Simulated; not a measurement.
# Timings for CS: PBEsol and r²SCAN

The system is a crystal of composition CS. A relaxation of cell and atoms at the r²SCAN level (2 atoms, 7×7×7 k mesh) needed 11 s, on 1 thread of an Intel Xeon Platinum 8259CL (Cascade Lake). Every run below took under a minute.

Starting cell: 2 atoms, space group Fm-3m, edges of 3.344 Å, angles of 60°, 13.22 Å³ per atom. Relaxation of cell and atoms, run with an electronic-structure code. Further output: fields on a grid. Settings: plane waves to 500 eV with PAW; a 7×7×7 k mesh; no spin polarisation. r²SCAN took 11 s on 1 thread of an Intel Xeon Platinum 8259CL (Cascade Lake). Result: relaxed volume 9.64 Å³/atom, no gap.

Starting cell: 2 atoms, space group Fm-3m, edges of 3.331 Å, angles of 60°, 13.07 Å³ per atom. Relaxation of cell and atoms, run with an electronic-structure code. Settings: plane waves to 420 eV with PAW; an 8×8×8 k mesh; no spin polarisation. PBEsol took 3.9 s on 1 thread of an Intel Xeon at 2.7 GHz. Result: relaxed volume 9.17 Å³/atom, no gap.

The r²SCAN run was launched with `dft run input.yaml --threads 1 --pin off --max-ram 2560MiB --backend cpu --events-out ev --progress --plain --runs-dir out`.

Each time is the wall time of a single run on a shared host, where other jobs can slow it. The program was a development build of December 2026, and later builds may differ in speed. The results hold for the settings shown, and need not be converged.
